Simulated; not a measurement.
# C5H3FO2: results and run times by method

C5H3FO2 (SMILES O=Cc1ccoc1F) has 11 atoms, and is taken here as neutral and with spin multiplicity 1. A run at the CCSD(T)/def2-SVP level (127 basis functions) finished in 47 s, on 2 threads of an Arm Neoverse V2. Every run below took under a minute.

Neighbour distances: C–F 1.30 Å, C–O 1.21 to 1.38 Å, C–C 1.36 to 1.46 Å, C–H 1.09 to 1.12 Å. Single points, run with an electronic-structure code. Hardware for each run: 2 threads of an Arm Neoverse V2.

| Method | Basis | Energy (hartree) | Correlation energy (hartree) | Wall time | Notes |
| --- | --- | --- | --- | --- | --- |
| MP2 | def2-TZVPP (290 functions) | −441.85521 | −1.47502 | 15 s | 8 frozen orbitals |
| CCSD(T) | def2-SVP (127 functions) | −441.11256 | −1.25223 | 47 s | 8 frozen orbitals |

No cost ratio is given, since the runs differ in settings.

Another geometry was used too. Neighbour distances: C–F 1.32 Å, C–O 1.20 to 1.36 Å, C–C 1.35 to 1.46 Å, C–H 1.07 to 1.11 Å. Single point, computed with an electronic-structure code. Settings: def2-SVP (127 functions); no search from other starts. r²SCAN-D4 took 3.3 s on 2 threads of an Arm Neoverse V2. Result: energy −442.02859 hartree, HOMO–LUMO gap 3.98 eV.

The CCSD(T)/def2-SVP run was launched with `dft run input.yaml --threads 2 --pin off --max-ram 5220MiB --events-out events.jsonl --progress --plain --runs-dir runs`.

Times are wall-clock times, each measured once on a host shared with other jobs, which makes it rough. The times of the program are those of a development build of December 2026. Unless noted, its times include a search for a lower state from other starts. Results belong to these settings; their convergence is not shown here.
